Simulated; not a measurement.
# What PBE and r²SCAN cost for InSe2

The system is a crystal of composition InSe2. A relaxation of cell and atoms at the r²SCAN level (3 atoms, 12×12×6 k mesh) finished in 26 s, on 1 thread of an AMD EPYC 9R45 (Zen 5). Every run below took under a minute.

Starting cell: 3 atoms, space group P-3m1, edges of 3.729, 3.729 and 6.853 Å, angles of 90°, 90° and 120°, 27.50 Å³ per atom. Relaxation of cell and atoms, run with an electronic-structure code. Settings: plane waves to 500 eV with PAW; a 12×12×6 k mesh; no spin polarisation. r²SCAN took 26 s on 1 thread of an AMD EPYC 9R45 (Zen 5). Result: relaxed volume 27.48 Å³/atom, no gap.

Another cell: 3 atoms, space group P-3m1, edges of 4.064, 4.064 and 5.192 Å, angles of 90°, 90° and 120°, 24.75 Å³ per atom. Single point with forces, stress, bands on a path, DOS, Bader charges, populations and fields on a grid, computed with an electronic-structure code. Settings: plane waves to 420 eV with PAW; a 12×12×10 k mesh; no spin polarisation. PBE took 32 s on 1 thread of an Intel Xeon 6975P-C (Granite Rapids). Result: no gap, pressure 0.0 GPa.

The r²SCAN run was launched with `dft run input.yaml --threads 1 --pin off --max-ram 2560MiB --backend cpu --events-out ev --progress --plain --runs-dir out`.

Times are wall-clock times, each measured once on a shared host, where other jobs can slow it. The program was a development build of December 2026, and later builds may differ in speed. Results belong to these settings; their convergence is not shown here.
